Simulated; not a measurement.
# The cost of calculations on In15H2O24

The system is a supercell of composition In15H2O24. A run at the HSE06 level (41 atoms, 1×1×1 shifted k mesh) finished in 9.6 min, on 8 threads of an AMD EPYC 7R43 (Zen 3), building on an earlier run. Every run below took under ten minutes.

Cell: 41 atoms, edges of 8.910 Å, angles of 109.5°, 13.28 Å³ per atom. Single points with forces, run with an electronic-structure code. Settings: a 1×1×1 shifted k mesh; spin-polarised; total moment held. Each run used 8 threads of an AMD EPYC 7R43 (Zen 3).
- PBE (plane waves to 550 eV with PAW (an earlier set)): 24 s; gap 0.06 eV, largest force 0.029 eV/Å, net moment 1.00 μB
- r²SCAN (plane waves to 500 eV with PAW (an earlier set)): 24 s; gap 0.08 eV, largest force 0.426 eV/Å, net moment 1.00 μB
- HSE06 (plane waves to 420 eV with PAW (an earlier set); started from an earlier run; also populations, field gradients and analysis of states): 9.6 min; gap 0.58 eV, largest force 0.745 eV/Å, net moment 1.00 μB

No ratio to PBE is drawn for r²SCAN or HSE06, since the runs differ in settings. At one k point in this cell, the results of HSE06 may be off.

The HSE06 run was launched with `dft run input.yaml --threads 8 --pin off --max-ram 18841MiB --backend cpu --events-out ev --progress --plain --runs-dir out`.

Times are wall-clock times, each measured once on a shared host, where other jobs can slow it. The program was a development build of December 2026, and later builds may differ in speed. With spin, its times can include a search for a lower state. Gaps lie between the cell's highest filled and lowest empty level on the k mesh. The 1×1×1 mesh is coarse, and a denser one would cost more. Results belong to these settings; their convergence is not shown here.
